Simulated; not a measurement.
# Timings for C3H10AlBO: r²SCAN, CCSD(T) and more

C3H10AlBO (SMILES B[CH2][Al]([CH3])[O]C) has 16 atoms, and is taken here as neutral and with spin multiplicity 1. A run at the CCSD(T)/def2-SVP level (138 basis functions) needed 15 s, on 2 threads of an Intel Xeon 6975P-C (Granite Rapids).

Neighbour distances include: Al–O 1.70 Å, Al–C 1.94 to 1.99 Å, C–O 1.39 Å, B–C 1.51 Å. Single points, computed with an electronic-structure code. Each one ran with 2 threads of an Intel Xeon 6975P-C (Granite Rapids).
- MP2 (def2-TZVPP, 337 functions; 10 frozen orbitals): 12 s; energy −461.98385 hartree, correlation energy −0.94890 hartree
- CCSD(T) (def2-SVP, 138 functions; 10 frozen orbitals): 15 s; energy −461.55705 hartree, correlation energy −0.85819 hartree

No cost ratio is given, since the runs differ in settings.

Another geometry was used too. Neighbour distances include: Al–O 1.65 Å, Al–C 2.00 to 2.03 Å, C–O 1.40 Å, B–C 1.53 Å. Single point, run with an electronic-structure code. Settings: def2-SVP (138 functions); no search from other starts. r²SCAN-D4 took 1.8 s on 2 threads of an Intel Xeon 6975P-C (Granite Rapids). Result: energy −462.47447 hartree, HOMO–LUMO gap 5.00 eV.

The CCSD(T)/def2-SVP run was launched with `dft run input.yaml --threads 2 --pin off --max-ram 5220MiB --events-out events.jsonl --progress --plain --runs-dir runs`.

Times are wall-clock times, each measured once on a host shared with other jobs, which makes it rough. The times of the program are those of a development build of December 2026. Unless noted, its times include a search for a lower state from other starts. The results hold for the settings shown, and need not be converged.
